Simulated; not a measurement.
# Timings for C4H7GeN: r²SCAN, CCSD(T) and more

C4H7GeN (SMILES [GeH3][n]1cccc1) has 13 atoms, and is taken here as neutral and with spin multiplicity 1. A run at the CCSD(T)/def2-SVP level (137 basis functions) finished in 78 s, on 2 threads of an Intel Xeon at 2.5 GHz (Skylake/Cascade Lake). Every run below took under five minutes.

Neighbour distances include: Ge–N 1.86 Å, C–N 1.38 Å, C–C 1.38 to 1.42 Å, Ge–H 1.53 Å. Single points, computed with an electronic-structure code. Each one ran with 2 threads of an Intel Xeon at 2.5 GHz (Skylake/Cascade Lake).
- MP2 (def2-TZVPP, 301 functions; 14 frozen orbitals): 43 s; energy −2286.53101 hartree, correlation energy −1.10781 hartree
- CCSD(T) (def2-SVP, 137 functions; 14 frozen orbitals): 78 s; energy −2285.92995 hartree, correlation energy −1.00119 hartree

No cost ratio is given, since the runs differ in settings.

Another geometry was used too. Neighbour distances include: Ge–N 1.83 Å, C–N 1.37 Å, C–C 1.36 to 1.41 Å, Ge–H 1.49 to 1.50 Å. Single point, computed with an electronic-structure code. Settings: def2-SVP (137 functions); no search from other starts. r²SCAN-D4 took 8.4 s on 2 threads of an Intel Xeon at 2.5 GHz (Skylake/Cascade Lake). Result: energy −2287.83246 hartree, HOMO–LUMO gap 5.20 eV.

The CCSD(T)/def2-SVP run was launched with `dft run input.yaml --threads 2 --pin off --max-ram 5220MiB --events-out events.jsonl --progress --plain --runs-dir runs`.

Each time is the wall time of a single run on a host shared with other jobs, which makes it rough. The times of the program are those of a development build of December 2026. Unless noted, its times include a search for a lower state from other starts. The results hold for the settings shown, and need not be converged.
